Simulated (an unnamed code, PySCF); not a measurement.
# What CCSD(T) cost for C4H8NO

C4H8NO (SMILES C[N+]#CCCO) has 14 atoms, and is taken here with a charge of +1 and with spin multiplicity 1. A run at the CCSD(T)/def2-SVP level (124 basis functions) finished in 22 s in the unnamed code, on 2 threads of an Arm Neoverse V2.

Neighbour distances include: C–O 1.40 Å, C–N 1.15 to 1.37 Å, C–C 1.41 to 1.55 Å, O–H 0.96 Å. NMR calculations, computed with PySCF 2.14.0 (with in-house routines). Settings: density fitting. Each run used 1 thread of an Intel Xeon Platinum 8259CL (Cascade Lake).

| Method | Basis | Mean C shielding (ppm) | Mean H shielding (ppm) | HOMO–LUMO gap (eV) | Notes |
| --- | --- | --- | --- | --- | --- |
| PW91 | Sadlej pVTZ (216 functions) | 133.9 | 28.04 | 4.00 | also field gradients and a triplet excitation |
| PBE0 | pcSseg-1 (142 functions) | 129.2 | 27.85 | 6.67 | also fields on a grid |
| ωB97X | pcSseg-1 (142 functions) | 131.8 | 28.03 | 11.44 |  |

No ratio to PW91 is drawn for PBE0/pcSseg-1 or ωB97X/pcSseg-1, since the runs differ in settings.

Another geometry was used too. Neighbour distances include: C–O 1.39 Å, C–N 1.15 to 1.41 Å, C–C 1.45 to 1.53 Å, O–H 0.96 Å. Single points, computed with the unnamed code. Hardware for each run: 2 threads of an Arm Neoverse V2.

| Method | Basis | Energy (hartree) | Correlation energy (hartree) | Wall time | Notes |
| --- | --- | --- | --- | --- | --- |
| MP2 | def2-TZVPP (298 functions) | −286.38022 | −1.08072 | 7.8 s | 6 frozen orbitals |
| CCSD(T) | def2-SVP (124 functions) | −285.93251 | −0.96120 | 22 s | 6 frozen orbitals |

No ratio is drawn from the two times, since the runs differ in settings.

Neighbour distances include: C–O 1.40 Å, C–N 1.15 to 1.37 Å, C–C 1.41 to 1.55 Å, O–H 0.96 Å. Single point, computed with the unnamed code. Settings: def2-SVP (124 functions); no search from other starts. r²SCAN-D4 took 1.9 s on 2 threads of an Arm Neoverse V2. Result: energy −286.54428 hartree.

The CCSD(T)/def2-SVP run was launched with `dft run input.yaml --threads 2 --pin off --max-ram 4350MiB --events-out events.jsonl --progress --plain --runs-dir runs`.

Each time is the wall time of a single run on a host shared with other jobs, which makes it rough. The times of the unnamed code are those of a development build of December 2026. Unless noted, its times include a search for a lower state from other starts. The results hold for the settings shown, and need not be converged.
